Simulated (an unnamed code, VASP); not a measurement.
# What r²SCAN cost for RbZnBr3

The system is a crystal of composition RbZnBr3. A relaxation of cell and atoms at the r²SCAN+rVV10 level (5 atoms, 6×6×6 k mesh) finished in 97 s in the unnamed code, on 2 threads of an Arm Neoverse V1.

Starting cell: 5 atoms, space group R3m, edges of 10.371 Å, angles of 22.4°, 28.48 Å³ per atom. Relaxation of cell and atoms, run with the unnamed code. Settings: plane waves to 500 eV with PAW; a 6×6×6 k mesh; no spin polarisation. r²SCAN+rVV10 took 97 s on 2 threads of an Arm Neoverse V1. Result: relaxed volume 28.69 Å³/atom, gap 0.92 eV.

The cell is the same as at the start above. Single point with forces, stress and fields on a grid, run with VASP 6.6.1. Settings: plane waves to 500 eV with PAW (Br, Rb_sv, Zn); a 6×6×6 k mesh; no spin polarisation; PBEsol, with 1 MPI rank on an AMD EPYC (Zen 5). Result: gap 0.66 eV, pressure 0.1 GPa, largest force 0.019 eV/Å.

The r²SCAN+rVV10 run was launched with `dft run input.yaml --threads 2 --pin off --max-ram 2211MiB --backend cpu --events-out ev --progress --plain --runs-dir out`.

Times are wall-clock times, each measured once on a host shared with other jobs, which makes it rough. The times of the unnamed code are those of a development build of December 2026. Gaps are read on the k mesh, which can miss the band edges. The results hold for the settings shown, and need not be converged.
